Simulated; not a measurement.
# How long does CCSD(T) take for C5H9O3?

C5H9O3 (SMILES COC(CC#[O+])OC) has 17 atoms, and is taken here with a charge of +1 and with spin multiplicity 1. A run at the CCSD(T)/def2-SVP level (157 basis functions) needed 68 s, on 4 threads of an Arm Neoverse V1.

Neighbour distances: C–O 1.13 to 1.44 Å, C–C 1.42 to 1.59 Å, C–H 1.10 to 1.11 Å. Single points, computed with an electronic-structure code. Hardware for each run: 4 threads of an Arm Neoverse V1.
- MP2 (def2-TZVPP, 374 functions; 8 frozen orbitals): 13 s; energy −420.55724 hartree, correlation energy −1.51118 hartree
- CCSD(T) (def2-SVP, 157 functions; 8 frozen orbitals): 68 s; energy −419.87354 hartree, correlation energy −1.31937 hartree

No cost ratio is given, since the runs differ in settings.

Another geometry was used too. Neighbour distances: C–O 1.12 to 1.43 Å, C–C 1.37 to 1.66 Å, C–H 1.09 to 1.11 Å. Single point, computed with an electronic-structure code. Settings: def2-SVP (157 functions); no search from other starts. r²SCAN-D4 took 2.4 s on 4 threads of an Arm Neoverse V1. Result: energy −420.75168 hartree.

The CCSD(T)/def2-SVP run was launched with `dft run input.yaml --threads 4 --pin off --max-ram 7830MiB --events-out events.jsonl --progress --plain --runs-dir runs`.

Times are wall-clock times, each measured once on a host shared with other jobs, which makes it rough. The times of the program are those of a development build of December 2026. Unless noted, its times include a search for a lower state from other starts. Results belong to these settings; their convergence is not shown here.
